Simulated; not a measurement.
# The cost of calculations on C5H8FN

C5H8FN (SMILES FC1C=CCNC1) has 15 atoms, and is taken here as neutral and with spin multiplicity 1. A run at the CCSD(T)/def2-SVP level (138 basis functions) needed 31 s, on 4 threads of an Arm Neoverse V1. Every run below took under a minute.

Neighbour distances include: C–F 1.39 Å, C–N 1.45 to 1.46 Å, C–C 1.34 to 1.53 Å, N–H 1.02 Å. Single points, run with an electronic-structure code. Hardware for each run: 4 threads of an Arm Neoverse V1.

| Method | Basis | Energy (hartree) | Correlation energy (hartree) | Wall time | Notes |
| --- | --- | --- | --- | --- | --- |
| MP2 | def2-TZVPP (329 functions) | −349.26581 | −1.27507 | 9.0 s | 7 frozen orbitals |
| CCSD(T) | def2-SVP (138 functions) | −348.70770 | −1.11724 | 31 s | 7 frozen orbitals |

No cost ratio is given, since the runs differ in settings.

Another geometry was used too. Neighbour distances include: C–F 1.39 Å, C–N 1.45 Å, C–C 1.32 to 1.54 Å, N–H 1.02 Å. Single point, run with an electronic-structure code. Settings: def2-SVP (138 functions); no search from other starts. r²SCAN-D4 took 2.0 s on 4 threads of an Arm Neoverse V1. Result: energy −349.45518 hartree.

The CCSD(T)/def2-SVP run was launched with `dft run input.yaml --threads 4 --pin off --max-ram 7830MiB --events-out events.jsonl --progress --plain --runs-dir runs`.

Each time is the wall time of a single run on a host shared with other jobs, which makes it rough. The program was a development build of December 2026, and later builds may differ in speed. Unless noted, its times include a search for a lower state from other starts. Results belong to these settings; their convergence is not shown here.
